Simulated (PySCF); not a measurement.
The cost of calculations on C5H10O3

C5H10O3 (SMILES CCC1OCOCO1) has 18 atoms, and is taken here as neutral and with spin multiplicity 1. An NMR calculation at the PBE0/6-31++G** level (204 basis functions) needed 59 s in PySCF, on 1 thread of an Arm Neoverse V1.

Neighbour distances: C–O 1.39 to 1.41 Å, C–C 1.52 Å, C–H 1.09 to 1.11 Å. NMR calculations with field gradients, run with PySCF 2.14.0 (with in-house routines). Settings: density fitting. Hardware for each run: 1 thread of an Arm Neoverse V1.

Method  Basis                      Mean C shielding (ppm)  Mean H shielding (ppm)  HOMO–LUMO gap (eV)  Wall time
PBE0    6-31++G** (204 functions)  132.2                   28.51                   8.05                59 s
WP04    6-31G-J (136 functions)    114.0                   29.98                   9.91                19 s

No ratio is drawn from the two times, since the runs differ in settings.

Times are wall-clock times, each measured once on a shared host, where other jobs can slow it. The results hold for the settings shown, and need not be converged.
